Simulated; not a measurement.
Timings for Ti2Cd: PBE, r²SCAN and more

The system is a crystal of composition Ti2Cd. A relaxation of cell and atoms at the r²SCAN level (3 atoms, 13×13×13 k mesh) took 97 s, on 2 threads of an Arm Neoverse V2.

Starting cell: 3 atoms, space group I4/mmm, edges of 7.009 Å, angles of 156.4°, 156.4° and 33.6°, 18.36 Å³ per atom. Relaxations of cell and atoms, run with an electronic-structure code. Settings: no spin polarisation.

Method  Basis        k mesh    Relaxed volume (Å³/atom)  Gap (eV)  Wall time  Hardware                    Notes
PBE     PAW, 420 eV  13×13×13  18.49                     none      33 s       2 threads, Arm Neoverse V2
PBEsol  PAW, 420 eV  13×13×13  17.61                     none      40 s       2 threads, Arm Neoverse V2
r²SCAN  PAW, 500 eV  13×13×13  18.17                     none      97 s       2 threads, Arm Neoverse V2
r²SCAN  PAW, 500 eV  20×20×20  18.17                     none      16 min     1 thread, Arm Neoverse V1   also fields on a grid

No ratio to PBE is drawn for r²SCAN (13×13×13 mesh) or r²SCAN (20×20×20 mesh), since the runs differ in hardware or settings.

The r²SCAN (13×13×13 mesh) run was launched with:
    dft run input.yaml --threads 2 --pin off --max-ram 5632MiB --backend cpu --events-out ev --progress --plain --runs-dir out

Times are wall-clock times, each measured once on a shared host, where other jobs can slow it. The times of the program are those of a development build of December 2026. Results belong to these settings; their convergence is not shown here.
